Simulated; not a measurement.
# MgO at 2 levels of theory: results, times and hardware

The system is a periodic cell of composition MgO. A run at the HSE06 level (24 atoms, 1×1×1 shifted k mesh) took 8.5 s, on one NVIDIA H100 GPU and 2 threads of an AMD EPYC 7R13 (Zen 3). Every run below took under ten seconds.

Cell: 24 atoms, space group Fm-3m, edges of 5.960, 5.960 and 8.940 Å, angles of 60°, 9.36 Å³ per atom. Single points with forces, populations and analysis of states, run with an electronic-structure code. Settings: a 1×1×1 shifted k mesh; no spin polarisation; symmetry off.
- r²SCAN (plane waves to 500 eV with PAW): 9.8 s on 2 threads of an AMD EPYC 7R13 (Zen 3); gap 6.50 eV
- HSE06 (plane waves to 420 eV with PAW): 8.5 s on one NVIDIA H100 GPU and 2 threads of an AMD EPYC 7R13 (Zen 3); gap 7.49 eV

No cost ratio is given, since the runs differ in hardware and settings.

The HSE06 run was launched with `dft run in.yaml --threads 2 --pin off --max-ram 20900MiB --runs-dir r --events-out ev --progress --plain --backend cuda --devices 0, --max-vram 18GiB`.

Each time is the wall time of a single run on a shared host, where other jobs can slow it. Other jobs may have used the GPU too. The times of the program are those of a development build of December 2026. Gaps are read on the k mesh, which can miss the band edges. The 1×1×1 mesh is coarse, and a denser one would cost more. The results hold for the settings shown, and need not be converged.
